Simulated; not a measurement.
Li15Nb16AlO48: results and run times by method

The system is a supercell of composition Li15Nb16AlO48 with a charge of +2 per cell. A run at the HSE06 level (80 atoms, 1×1×1 k mesh) needed 84 s, on 8 threads of an Arm Neoverse V2, building on an earlier run. Every run below took under five minutes.

Cell: 80 atoms, edges of 11.101 Å, angles of 55.7°, 10.90 Å³ per atom. Single points with forces, run with an electronic-structure code. Settings: a 1×1×1 k mesh; no spin polarisation. Hardware for each run: 8 threads of an Arm Neoverse V2.

Method  Basis                         Gap (eV)  Largest force (eV/Å)  Wall time  Notes
PBE     PAW (an earlier set), 420 eV  3.56      0.020                 3.2 s      started from an earlier run
r²SCAN  PAW (an earlier set), 500 eV  3.97      0.171                 12 s
HSE06   PAW (an earlier set), 420 eV  5.02      0.550                 84 s       started from an earlier run; also populations and analysis of states

No ratio to PBE is drawn for r²SCAN or HSE06, since the runs differ in settings. From PBE to HSE06 the gap goes from 3.56 to 5.02 eV.

The HSE06 run was launched with:
    dft run input.yaml --threads 8 --pin off --max-ram 19783MiB --backend cpu --events-out ev --progress --plain --runs-dir out

Each time is the wall time of a single run on a shared host, where other jobs can slow it. The times of the program are those of a development build of December 2026. Gaps lie between the cell's highest filled and lowest empty level on the k mesh. The 1×1×1 mesh is coarse, and a denser one would cost more. The results hold for the settings shown, and need not be converged.
